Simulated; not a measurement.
# Timings for C2H9AlSe: r²SCAN, CCSD(T) and more

C2H9AlSe (SMILES [CH3][AlH2-][SeH+]C) has 13 atoms, and is taken here as neutral and with spin multiplicity 1. A run at the CCSD(T)/def2-SVP level (123 basis functions) finished in 21 s, on 2 threads of an Arm Neoverse V1. Every run below took under a minute.

Neighbour distances include: Al–Se 2.64 Å, C–Se 1.95 Å, Al–C 1.98 Å, Se–H 1.47 Å. Single points, computed with an electronic-structure code. Hardware for each run: 2 threads of an Arm Neoverse V1.

| Method | Basis | Energy (hartree) | Correlation energy (hartree) | Wall time | Notes |
| --- | --- | --- | --- | --- | --- |
| MP2 | def2-TZVPP (278 functions) | −2723.51258 | −0.74414 | 9.9 s | 16 frozen orbitals |
| CCSD(T) | def2-SVP (123 functions) | −2722.98992 | −0.69316 | 21 s | 16 frozen orbitals |

No ratio is drawn from the two times, since the runs differ in settings.

Another geometry was used too. Neighbour distances include: Al–Se 2.64 Å, C–Se 1.94 Å, Al–C 2.00 Å, Se–H 1.45 Å. Single point, run with an electronic-structure code. Settings: def2-SVP (123 functions); no search from other starts. r²SCAN-D4 took 3.3 s on 2 threads of an Arm Neoverse V1. Result: energy −2725.08189 hartree, HOMO–LUMO gap 5.44 eV.

The CCSD(T)/def2-SVP run was launched with `dft run input.yaml --threads 2 --pin off --max-ram 5220MiB --events-out events.jsonl --progress --plain --runs-dir runs`.

Times are wall-clock times, each measured once on a shared host, where other jobs can slow it. The program was a development build of December 2026, and later builds may differ in speed. Unless noted, its times include a search for a lower state from other starts. Results belong to these settings; their convergence is not shown here.
